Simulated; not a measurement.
How long does HSE06 take for Mg3Zn5O8?

The system is a crystal of composition Mg3Zn5O8. A run at the HSE06 level (16 atoms, 4×4×4 k mesh) needed 3.6 min, on 4 threads of an Arm Neoverse V1. Every run below took under five minutes.

Cell: 16 atoms, space group Cm, edges of 5.182, 6.483 and 6.507 Å, angles of 120.1°, 90° and 90°, 11.82 Å³ per atom. Single points with bands on a path, computed with an electronic-structure code. Settings: no spin polarisation. Each run used 4 threads of an Arm Neoverse V1.

Method  Basis        k mesh  Gap (eV)  Pressure (GPa)  Largest force (eV/Å)  Wall time  Notes
PBEsol  PAW, 420 eV  4×4×4   1.53      0.0             0.001                 13 s       also forces and stress
r²SCAN  PAW, 500 eV  6×6×6   2.11      −0.1            0.106                 75 s       also forces and stress
HSE06   PAW, 420 eV  4×4×4   3.34      –               –                     3.6 min

No ratio to PBEsol is drawn for r²SCAN or HSE06, since the runs differ in settings. From PBEsol to HSE06 the gap goes from 1.53 to 3.34 eV.

The HSE06 run was launched with:
    dft run input.yaml --threads 4 --pin off --max-ram 10240MiB --backend cpu --events-out ev --progress --plain --runs-dir out

Times are wall-clock times, each measured once on a host shared with other jobs, which makes it rough. The times of the program are those of a development build of December 2026. Gaps are read on the k mesh, which can miss the band edges. Results belong to these settings; their convergence is not shown here.
